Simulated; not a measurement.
# How long does r²SCAN take for Cs4SrN2?

The system is a periodic cell of composition Cs4SrN2. A run at the r²SCAN level (7 atoms, 8×4×4 k mesh) needed 5.1 min, on 1 thread of an Intel Xeon Platinum 8259CL (Cascade Lake).

Cell: 7 atoms, space group P1, edges of 4.461, 8.236 and 12.230 Å, angles of 73.4°, 83.3° and 83.3°, 60.85 Å³ per atom. Single points with forces and stress, computed with an electronic-structure code. Settings: no spin polarisation. Hardware for each run: 1 thread of an Intel Xeon Platinum 8259CL (Cascade Lake).
- PBE (plane waves to 420 eV with PAW; 6×4×2 mesh): 42 s; no gap, pressure 0.0 GPa, largest force 0.085 eV/Å
- r²SCAN (plane waves to 500 eV with PAW; 8×4×4 mesh): 5.1 min; no gap, pressure −0.2 GPa, largest force 0.304 eV/Å

No cost ratio is given, since the runs differ in settings.

The r²SCAN run was launched with `dft run input.yaml --threads 1 --pin off --max-ram 2560MiB --backend cpu --events-out ev --progress --plain --runs-dir out`.

Times are wall-clock times, each measured once on a host shared with other jobs, which makes it rough. The times of the program are those of a development build of December 2026. The results hold for the settings shown, and need not be converged.
